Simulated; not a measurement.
# Timings for ScSn31O64: PBE, HSE06 and more

The system is a supercell of composition ScSn31O64 with a charge of −1 per cell. A run at the HSE06 level (96 atoms, 1×1×1 k mesh) needed 27 s, on one NVIDIA H100 GPU and 4 threads of an AMD EPYC 7R13 (Zen 3), building on an earlier run. Every run below took under a minute.

Cell: 96 atoms, edges of 11.626, 11.626 and 13.654 Å, angles of 54°, 54° and 71.9°, 12.58 Å³ per atom. Single points with forces, computed with an electronic-structure code. Settings: a 1×1×1 k mesh; no spin polarisation. Hardware for each run: one NVIDIA H100 GPU and 4 threads of an AMD EPYC 7R13 (Zen 3).

| Method | Basis | Gap (eV) | Largest force (eV/Å) | Wall time | Notes |
| --- | --- | --- | --- | --- | --- |
| PBE | PAW (an earlier set), 420 eV | 0.78 | 0.031 | 4.2 s | started from an earlier run |
| r²SCAN | PAW (an earlier set), 500 eV | 1.43 | 0.352 | 5.5 s |  |
| HSE06 | PAW (an earlier set), 420 eV | 2.47 | 0.492 | 27 s | started from an earlier run; also populations and analysis of states |

No ratio to PBE is drawn for r²SCAN or HSE06, since the runs differ in settings. The gap is 1.69 eV wider with HSE06 than with PBE.

Times are wall-clock times, each measured once on a host shared with other jobs, which makes it rough. Other jobs may have used the GPU too. The times of the program are those of a development build of December 2026. Gaps lie between the cell's highest filled and lowest empty level on the k mesh. The results hold for the settings shown, and need not be converged.
